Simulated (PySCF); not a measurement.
# The cost of calculations on BP2H5

BP2H5 (SMILES BPP) has 8 atoms, and is taken here as neutral and with spin multiplicity 1. An NMR calculation at the B3LYP/pcSseg-2 level (192 basis functions) needed 18 s in PySCF, on 1 thread of an Arm Neoverse V1. Every run below took under a minute.

Neighbour distances: P–P 2.21 Å, B–P 1.85 Å, P–H 1.42 to 1.43 Å, B–H 1.21 Å. NMR calculations, run with PySCF 2.14.0 (with in-house routines). Settings: pcSseg-2 (192 functions); density fitting. Each run used 1 thread of an Arm Neoverse V1.
- KT3: 21 s; mean H shielding 25.99 ppm, HOMO–LUMO gap 3.47 eV
- PBE: 23 s; mean H shielding 25.52 ppm, HOMO–LUMO gap 3.37 eV
- B3LYP: 18 s; mean H shielding 25.96 ppm, HOMO–LUMO gap 4.81 eV
- PBE0: 12 s; mean H shielding 25.69 ppm, HOMO–LUMO gap 5.20 eV
- WP04: 12 s; mean H shielding 26.77 ppm, HOMO–LUMO gap 4.48 eV

On like hardware and at like settings, PBE0 took about 0.50 times as long as PBE. A ratio under one can come from fewer iterations or a quieter host.

Times are wall-clock times, each measured once on a shared host, where other jobs can slow it. Results belong to these settings; their convergence is not shown here.
